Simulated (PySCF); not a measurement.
# C5H9BF2: results and run times by method

C5H9BF2 (SMILES C=C(C)CCB(F)F) has 17 atoms, and is taken here as neutral and with spin multiplicity 1. An NMR calculation at the PBE0/pcSseg-1 level (181 basis functions) needed 25 s in PySCF, on 1 thread of an Arm Neoverse V2. Every run below took under a minute.

Neighbour distances: B–F 1.32 Å, C–C 1.34 to 1.52 Å, B–C 1.56 Å, C–H 1.09 to 1.11 Å. NMR calculations, computed with PySCF 2.14.0 (with in-house routines). Settings: pcSseg-1 (181 functions); density fitting. Each run used 1 thread of an Arm Neoverse V2.
- KT2: 32 s; mean C shielding 118.3 ppm, mean H shielding 28.79 ppm, HOMO–LUMO gap 5.42 eV
- PBE0 (continuum solvent, methanol): 25 s; mean C shielding 115.8 ppm, mean H shielding 28.74 ppm, HOMO–LUMO gap 7.54 eV

No ratio is drawn from the two times, since the runs differ in settings.

Times are wall-clock times, each measured once on a host shared with other jobs, which makes it rough. Results belong to these settings; their convergence is not shown here.
